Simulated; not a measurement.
# How long does r²SCAN take for KTbO2?

The system is a crystal of composition KTbO2. A run at the r²SCAN level (4 atoms, 6×6×6 k mesh) took 3.0 min, on 2 threads of an Intel Xeon 6975P-C (Granite Rapids). Every run below took under five minutes.

Cell: 4 atoms, space group R-3m, edges of 6.578 Å, angles of 30.4°, 16.18 Å³ per atom. Single points with forces and stress, computed with an electronic-structure code. Settings: spin-polarised.

| Method | Basis | k mesh | Gap (eV) | Pressure (GPa) | Net moment (μB) | Wall time | Hardware | Notes |
| --- | --- | --- | --- | --- | --- | --- | --- | --- |
| PBE | PAW, 420 eV | 9×9×9 | 0.41 | 0.7 | 6.00 | 26 s | 2 threads, Arm Neoverse V2 | also fields on a grid |
| PBEsol+U | PAW, 420 eV | 6×6×6 | 3.69 | −3.0 | 0.00 | 1.9 min | 2 threads, Intel Xeon 6975P-C (Granite Rapids) | U = 7 eV on Tb; total moment held; also fields on a grid |
| r²SCAN | PAW, 500 eV | 6×6×6 | 2.82 | −1.5 | 0.00 | 3.0 min | 2 threads, Intel Xeon 6975P-C (Granite Rapids) | total moment held |

No ratio to PBE is drawn for r²SCAN, since the runs differ in hardware and settings.

The r²SCAN run was launched with `dft run input.yaml --threads 2 --pin off --max-ram 5632MiB --backend cpu --events-out ev --progress --plain --runs-dir out`.

Times are wall-clock times, each measured once on a host shared with other jobs, which makes it rough. The program was a development build of December 2026, and later builds may differ in speed. With spin, its times can include a search for a lower state. Gaps are read on the k mesh, which can miss the band edges. Some runs may not have reached the lowest state. Results belong to these settings; their convergence is not shown here.
